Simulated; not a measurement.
What PBE0 and CCSD(T) cost for BSiSbH

BSiSbH (SMILES B=[Si]=[Sb-]) has 4 atoms, and is taken here with a charge of −1 and with spin multiplicity 3, which need not be its ground state. A run at the CCSD(T)/def2-TZVPPD level (158 basis functions) needed 3.1 min, on 1 thread of an Intel Xeon 6975P-C (Granite Rapids).

Neighbour distances: Si–Sb 2.36 Å, B–Si 1.81 Å, B–H 1.20 Å. Single points, run with an electronic-structure code. Settings: unrestricted; core potential. Hardware for each run: 1 thread of an Intel Xeon 6975P-C (Granite Rapids).

Method   Basis                        Energy (hartree)  Correlation energy (hartree)  Wall time  Notes
PBE0     def2-TZVPD (145 functions)   −555.02901        –                             5.4 s      also forces
CCSD(T)  def2-TZVPPD (158 functions)  −554.00004        −0.56811                      3.1 min    10 frozen orbitals

No cost ratio is given, since the runs differ in settings. ⟨S²⟩ of the unrestricted determinant reaches 2.47, against 2.00 for a pure spin state.

The CCSD(T)/def2-TZVPPD run was launched with:
    dft run input.yaml --threads 1 --pin off --max-ram 2610MiB --events-out events.jsonl --progress --plain --runs-dir runs

Each time is the wall time of a single run on a host shared with other jobs, which makes it rough. The program was a development build of December 2026, and later builds may differ in speed. Unless noted, its times include a search for a lower state from other starts. The results hold for the settings shown, and need not be converged.
